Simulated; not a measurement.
# CaY2O4: results and run times by method

The system is a crystal of composition CaY2O4. A run at the HSE06 level (14 atoms, 4×4×2 k mesh) needed 62 s, on one NVIDIA H100 GPU and 2 threads of an AMD EPYC 7R13 (Zen 3). Every run below took under five minutes.

Cell: 14 atoms, space group Cmcm, edges of 5.737, 5.737 and 10.884 Å, angles of 90°, 90° and 146.6°, 14.10 Å³ per atom. Single points with forces, stress and bands on a path, computed with an electronic-structure code. Settings: no spin polarisation. Hardware for each run: one NVIDIA H100 GPU and 2 threads of an AMD EPYC 7R13 (Zen 3).
- PBE (plane waves to 420 eV with PAW; 8×8×2 mesh): 7.4 s; gap 3.18 eV, pressure 2.3 GPa, largest force 0.043 eV/Å
- r²SCAN (plane waves to 500 eV with PAW; 8×8×2 mesh; also fields on a grid): 5.5 s; gap 3.69 eV, pressure 0.0 GPa, largest force 0.004 eV/Å
- HSE06 (plane waves to 420 eV with PAW; 4×4×2 mesh): 62 s; gap 4.72 eV, pressure −0.7 GPa, largest force 0.148 eV/Å
- PBE0 (plane waves to 420 eV with PAW; 4×4×2 mesh): 74 s; gap 5.47 eV, pressure −0.7 GPa, largest force 0.139 eV/Å

No ratio to PBE is drawn for r²SCAN, HSE06 or PBE0, since the runs differ in settings.

Starting cell: 14 atoms, space group Cmcm, edges of 5.767, 5.767 and 10.966 Å, angles of 90°, 90° and 146.5°, 14.36 Å³ per atom. Relaxations of cell and atoms, computed with an electronic-structure code. Settings: an 8×8×2 k mesh; no spin polarisation. Each one ran with one NVIDIA H100 GPU and 2 threads of an AMD EPYC 7R13 (Zen 3).
- PBEsol (plane waves to 420 eV with PAW): 51 s; relaxed volume 13.84 Å³/atom, gap 3.10 eV
- r²SCAN (plane waves to 500 eV with PAW): 50 s; relaxed volume 14.10 Å³/atom, gap 3.69 eV

No cost ratio is given, since the runs differ in settings.

Each time is the wall time of a single run on a host shared with other jobs, which makes it rough. Other jobs may have used the GPU too. The program was a development build of December 2026, and later builds may differ in speed. Gaps are read on the k mesh, which can miss the band edges. The results hold for the settings shown, and need not be converged.
